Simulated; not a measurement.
VO3 at 9 levels of theory: results, times and hardware

VO3 has 4 atoms, and is taken here with a charge of −1 and with spin multiplicity 5, which need not be its ground state. A run at the RPA@PBE/def2-TZVPD level (168 basis functions) finished in 12 s, on 4 threads of an Arm Neoverse N1, building on an earlier run. Every run below took under five minutes.

Neighbour distances: V–O 1.63 to 1.94 Å. Single points, run with an electronic-structure code. Settings: unrestricted; no search from other starts. Hardware for each run: 4 threads of an Arm Neoverse N1.

Method     Basis                       Energy (hartree)  Correlation energy (hartree)  Wall time  Notes
LDA        def2-TZVPD (168 functions)  −1166.03804       –                             6.0 s      started from an earlier run
PBE-D4     def2-TZVPD (168 functions)  −1169.34128       –                             9.5 s      started from an earlier run
r²SCAN-D4  def2-TZVPD (168 functions)  −1169.65259       –                             35 s       started from an earlier run
HF         STO-3G (33 functions)       −1154.55877       –                             0.75 s
LC-ωPBE    def2-TZVPD (168 functions)  −1169.44100       –                             43 s       started from an earlier run
PBE0-D4    def2-TZVPD (168 functions)  −1169.32109       –                             55 s       started from an earlier run
ωB97M-V    def2-TZVPD (168 functions)  −1169.64053       –                             67 s       started from an earlier run
MP2        def2-TZVPD (168 functions)  −1168.60915       −1.02465                      13 s       8 frozen orbitals; started from an earlier run
RPA@PBE    def2-TZVPD (168 functions)  −1169.09824       −1.67510                      12 s       8 frozen orbitals; started from an earlier run

No ratio to PBE-D4/def2-TZVPD is drawn for the higher levels, because of a start from an earlier run. The highest filled level lies above zero in at least one run, where the extra charge is then held only by the finite basis.

The RPA@PBE/def2-TZVPD run was launched with:
    dft run in.yaml --threads 4 --pin off --events-out ev --progress --plain --max-ram 3916MiB

Times are wall-clock times, each measured once on a shared host, where other jobs can slow it. The program was a development build of December 2026, and later builds may differ in speed. Results belong to these settings; their convergence is not shown here.
